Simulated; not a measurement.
# How long does r²SCAN take for MgZrO3?

The system is a crystal of composition MgZrO3. A relaxation of cell and atoms at the r²SCAN level (5 atoms, 6×6×6 k mesh) finished in 3.9 min, on 1 thread of an Arm Neoverse V2. Every run below took under five minutes.

Starting cell: 5 atoms, space group P4mm, edges of 3.702, 3.702 and 3.831 Å, angles of 90°, 10.50 Å³ per atom. Relaxation of cell and atoms, computed with an electronic-structure code. Settings: plane waves to 500 eV with PAW; a 6×6×6 k mesh; no spin polarisation. r²SCAN took 3.9 min on 1 thread of an Arm Neoverse V2. Result: relaxed volume 14.11 Å³/atom, gap 2.88 eV.

Starting cell: 5 atoms, space group P4mm, edges of 3.686, 3.686 and 3.768 Å, angles of 90°, 10.24 Å³ per atom. Relaxation of cell and atoms, run with an electronic-structure code. Settings: plane waves to 420 eV with PAW; a 6×6×6 k mesh; no spin polarisation. PBEsol took 85 s on 1 thread of an Arm Neoverse V2. Result: relaxed volume 13.87 Å³/atom, gap 2.20 eV.

The r²SCAN run was launched with `dft run input.yaml --threads 1 --pin off --max-ram 2560MiB --backend cpu --events-out ev --progress --plain --runs-dir out`.

Each time is the wall time of a single run on a host shared with other jobs, which makes it rough. The times of the program are those of a development build of December 2026. Gaps are read on the k mesh, which can miss the band edges. Results belong to these settings; their convergence is not shown here.
